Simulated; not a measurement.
# How long does r²SCAN take for NaAuSb2?

The system is a crystal of composition NaAuSb2. A run at the r²SCAN level (4 atoms, 5×5×3 k mesh) needed 14 s, on 2 threads of an Arm Neoverse V2. Every run below took under a minute.

Cell: 4 atoms, space group P-3m1, edges of 4.357, 4.357 and 6.818 Å, angles of 90°, 90° and 120°, 28.03 Å³ per atom. Single points with forces, stress and bands on a path, computed with an electronic-structure code. Settings: a 5×5×3 k mesh; no spin polarisation. Each one ran with 2 threads of an Arm Neoverse V2.

| Method | Basis | Gap (eV) | Pressure (GPa) | Largest force (eV/Å) | Wall time |
| --- | --- | --- | --- | --- | --- |
| LDA | PAW, 420 eV | none | −3.9 | 0.391 | 7.9 s |
| revPBE | PAW, 420 eV | none | 1.2 | 0.032 | 7.4 s |
| r²SCAN | PAW, 500 eV | none | −1.5 | 0.156 | 14 s |

No ratio to LDA is drawn for r²SCAN, since the runs differ in settings.

The r²SCAN run was launched with `dft run input.yaml --threads 2 --pin off --max-ram 5632MiB --backend cpu --events-out ev --progress --plain --runs-dir out`.

Each time is the wall time of a single run on a shared host, where other jobs can slow it. The program was a development build of December 2026, and later builds may differ in speed. The results hold for the settings shown, and need not be converged.
